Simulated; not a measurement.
# C3H8B2FN at 4 levels of theory: results, times and hardware

C3H8B2FN (SMILES BNB(F)C(=C)C) has 15 atoms, and is taken here as neutral and with spin multiplicity 1. A run at the CCSD(T)/def2-SVP level (138 basis functions) needed 21 s, on 4 threads of an Arm Neoverse V2. Every run below took under a minute.

Neighbour distances include: B–F 1.33 Å, C–C 1.34 to 1.50 Å, B–N 1.41 to 1.43 Å, B–C 1.56 Å. Single points, computed with an electronic-structure code. Each run used 4 threads of an Arm Neoverse V2.

| Method | Basis | Energy (hartree) | Correlation energy (hartree) | HOMO–LUMO gap (eV) | Dipole (D) | Wall time | Notes |
| --- | --- | --- | --- | --- | --- | --- | --- |
| PBE0 | def2-SVPD (207 functions) | −322.94601 | – | 6.35 | 2.60 | 4.5 s | also forces |
| MP2 | def2-TZVPP (329 functions) | −322.92091 | −1.14449 | – | – | 6.9 s | 7 frozen orbitals |
| CCSD(T) | def2-SVP (138 functions) | −322.41914 | −1.01226 | – | – | 21 s | 7 frozen orbitals |

No ratio to PBE0/def2-SVPD is drawn for MP2/def2-TZVPP or CCSD(T)/def2-SVP, since the runs differ in settings.

Another geometry was used too. Neighbour distances include: B–F 1.34 Å, C–C 1.33 to 1.51 Å, B–N 1.40 to 1.42 Å, B–C 1.57 Å. Single point, computed with an electronic-structure code. Settings: def2-SVP (138 functions); no search from other starts. r²SCAN-D4 took 1.5 s on 4 threads of an Arm Neoverse V2. Result: energy −323.11516 hartree.

The CCSD(T)/def2-SVP run was launched with `dft run input.yaml --threads 4 --pin off --max-ram 7830MiB --events-out events.jsonl --progress --plain --runs-dir runs`.

Each time is the wall time of a single run on a shared host, where other jobs can slow it. The program was a development build of December 2026, and later builds may differ in speed. Unless noted, its times include a search for a lower state from other starts. The results hold for the settings shown, and need not be converged.
